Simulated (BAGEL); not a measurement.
# What HF and B3LYP cost for GaH2SBr

GaH2SBr (SMILES [SH][GaH][Br]) has 5 atoms, and is taken here as neutral and with spin multiplicity 1. A run at the B3LYP/def2-SVP level (92 basis functions) needed 14 s in BAGEL, on 1 thread of an Arm Neoverse V2.

Neighbour distances: Ga–Br 2.28 Å, Ga–S 2.22 Å, Ga–H 1.56 Å, S–H 1.33 Å. Single points, computed with BAGEL 1.2.2. Settings: def2-SVP (92 functions); density fitting with qzvpp-jkfit. Each run used 1 thread of an Arm Neoverse V2.
- HF: 4.8 s; energy −4893.77047 hartree, HOMO–LUMO gap 12.08 eV, dipole 2.35 D
- B3LYP: 14 s; energy −4897.90174 hartree, HOMO–LUMO gap 5.95 eV, dipole 2.03 D
- PBE0: 14 s; energy −4897.11932 hartree, HOMO–LUMO gap 6.45 eV, dipole 2.16 D

On like hardware and at like settings, PBE0 took about 2.9 times as long as HF.

The B3LYP run was launched with `BAGEL_NUM_THREADS=1 BAGEL dft.json > dft.out`.

Each time is the wall time of a single run on a host shared with other jobs, which makes it rough. Results belong to these settings; their convergence is not shown here.
